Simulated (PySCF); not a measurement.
# CH13B11: results and run times by method

CH13B11 has 25 atoms, and is taken here with a charge of −2 and with spin multiplicity 1. An NMR calculation at the PBE0/pcSseg-1 level (269 basis functions) took 4.0 min in PySCF, on 1 thread of an Intel Xeon at 2.5 GHz. Every run below took under ten minutes.

Neighbour distances: B–C 1.60 Å, B–B 1.68 to 2.00 Å, C–H 1.11 Å, B–H 1.22 Å. NMR calculations, run with PySCF 2.14.0 (with in-house routines). Settings: pcSseg-1 (269 functions); density fitting. Each run used 1 thread of an Intel Xeon at 2.5 GHz.
- KT2: 5.1 min; mean C shielding 175.1 ppm, mean H shielding 30.18 ppm, HOMO–LUMO gap 3.72 eV
- PBE0 (also field gradients and fields on a grid): 4.0 min; mean C shielding 176.4 ppm, mean H shielding 30.31 ppm, HOMO–LUMO gap 5.48 eV

No ratio is drawn from the two times, since the runs differ in settings.

Each time is the wall time of a single run on a shared host, where other jobs can slow it. Results belong to these settings; their convergence is not shown here.
